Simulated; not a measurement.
# C7H8S: results and run times by method

C7H8S (SMILES C=CC1C=CCC1=S) has 16 atoms, and is taken here as neutral and with spin multiplicity 1. A run at the CCSD(T)/def2-SVP level (156 basis functions) took 51 s, on 4 threads of an Arm Neoverse V1.

Neighbour distances: C–S 1.62 Å, C–C 1.33 to 1.53 Å, C–H 1.09 to 1.11 Å. Single points, run with an electronic-structure code. Each one ran with 4 threads of an Arm Neoverse V1.

| Method | Basis | Energy (hartree) | Correlation energy (hartree) | Wall time | Notes |
| --- | --- | --- | --- | --- | --- |
| MP2 | def2-TZVPP (371 functions) | −668.60239 | −1.29234 | 16 s | 12 frozen orbitals |
| CCSD(T) | def2-SVP (156 functions) | −668.04965 | −1.17215 | 51 s | 12 frozen orbitals |

No cost ratio is given, since the runs differ in settings.

Another geometry was used too. Neighbour distances: C–S 1.62 Å, C–C 1.32 to 1.51 Å, C–H 1.08 to 1.10 Å. Single point, run with an electronic-structure code. Settings: def2-SVP (156 functions); no search from other starts. r²SCAN-D4 took 2.8 s on 4 threads of an Arm Neoverse V1. Result: energy −669.17359 hartree.

The CCSD(T)/def2-SVP run was launched with `dft run input.yaml --threads 4 --pin off --max-ram 7830MiB --events-out events.jsonl --progress --plain --runs-dir runs`.

Times are wall-clock times, each measured once on a host shared with other jobs, which makes it rough. The program was a development build of December 2026, and later builds may differ in speed. Unless noted, its times include a search for a lower state from other starts. Results belong to these settings; their convergence is not shown here.
